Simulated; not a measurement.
AlHIBr: results and run times by method

AlHIBr has 4 atoms, and is taken here as neutral and with spin multiplicity 1. A run at the CCSD(T)/def2-TZVPP level (154 basis functions) needed 19 s, on 2 threads of an Arm Neoverse V2. Every run below took under a minute.

Neighbour distances: Al–I 2.63 Å, Br–H 1.45 Å. No bond of normal length joins HBr and AlI, which come within 2.61 Å. Single points, computed with an electronic-structure code. Settings: def2-TZVPP (154 functions); core potential. Hardware for each run: 2 threads of an Arm Neoverse V2.

Method     Energy (hartree)  Correlation energy (hartree)  HOMO–LUMO gap (eV)  Wall time  Notes
PBE-D4     −3114.42148       –                             –                   1.8 s
r²SCAN-D4  −3115.01939       –                             –                   4.5 s
B3LYP-D4   −3115.10703       –                             –                   2.9 s
PBE0-D4    −3114.55562       –                             4.73                2.8 s
ωB97M-V    −3114.77461       –                             –                   9.0 s
CCSD(T)    −3112.49165       −0.85805                      –                   19 s       18 frozen orbitals

At the same numerical settings on the same kind of machine, r²SCAN-D4 took about 2.6 times as long as PBE-D4, ωB97M-V about 5.1 times and CCSD(T) about 11 times.

The CCSD(T) run was launched with:
    dft run in.yaml --threads 2 --pin off --events-out ev --progress --plain --max-ram 4352MiB

Each time is the wall time of a single run on a shared host, where other jobs can slow it. The times of the program are those of a development build of December 2026. Unless noted, its times include a search for a lower state from other starts. Results belong to these settings; their convergence is not shown here.
